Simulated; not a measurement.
# What LDA and CCSD(T) cost for C2H9FGaN

C2H9FGaN (SMILES [CH3][Ga-]([CH3])([NH3+])[F]) has 14 atoms, and is taken here as neutral and with spin multiplicity 1. A run at the CCSD(T)/def2-TZVPP level (298 basis functions) finished in 15 min, on 4 threads of an Arm Neoverse V2.

Neighbour distances include: Ga–F 1.81 Å, Ga–N 2.15 Å, Ga–C 1.97 Å, N–H 1.01 Å. Single points, run with an electronic-structure code. Hardware for each run: 4 threads of an Arm Neoverse V2.

| Method | Basis | Energy (hartree) | Correlation energy (hartree) | HOMO–LUMO gap (eV) | Dipole (D) | Wall time | Notes |
| --- | --- | --- | --- | --- | --- | --- | --- |
| LDA | def2-TZVPP (298 functions) | −2156.36270 | – | 5.07 | – | 1.5 s |  |
| BLYP-D4 | def2-TZVPP (298 functions) | −2161.27423 | – | 4.81 | – | 2.5 s |  |
| B97M-V | def2-TZVPP (298 functions) | −2160.85603 | – | 5.51 | – | 11 s |  |
| r²SCAN-D4 | def2-TZVPP (298 functions) | −2161.14044 | – | 6.02 | 5.11 | 5.5 s | also forces |
| HSE06-D4 | def2-TZVPP (298 functions) | −2160.74854 | – | 6.34 | – | 4.2 s |  |
| LC-ωPBE | def2-TZVPP (298 functions) | −2160.89550 | – | 11.90 | – | 3.1 s |  |
| PBE0-D4 | def2-TZVPP (298 functions) | −2160.76224 | – | 7.10 | – | 3.9 s |  |
| B2PLYP | def2-TZVPP (298 functions) | −2160.73047 | – | – | – | 7.0 s | 13 frozen orbitals |
| MP2 | def2-QZVPP (587 functions) | −2159.74636 | −1.39472 | – | – | 34 s | 13 frozen orbitals |
| RPA@PBE | def2-TZVPP (298 functions) | −2159.95864 | −1.72955 | – | – | 7.0 s | 13 frozen orbitals |
| CCSD(T) | def2-TZVPP (298 functions) | −2159.45740 | −1.15703 | – | – | 15 min | 13 frozen orbitals |

On like hardware and at like settings, B2PLYP/def2-TZVPP took about 4.7 times as long as LDA/def2-TZVPP, RPA@PBE/def2-TZVPP about 4.7 times and CCSD(T)/def2-TZVPP about 600 times. No ratio to LDA/def2-TZVPP is drawn for r²SCAN-D4/def2-TZVPP or MP2/def2-QZVPP, since the runs differ in settings.

The CCSD(T)/def2-TZVPP run was launched with `dft run in.yaml --threads 4 --pin off --events-out ev --progress --plain --max-ram 11315MiB`.

Times are wall-clock times, each measured once on a shared host, where other jobs can slow it. The program was a development build of December 2026, and later builds may differ in speed. Unless noted, its times include a search for a lower state from other starts. Results belong to these settings; their convergence is not shown here.
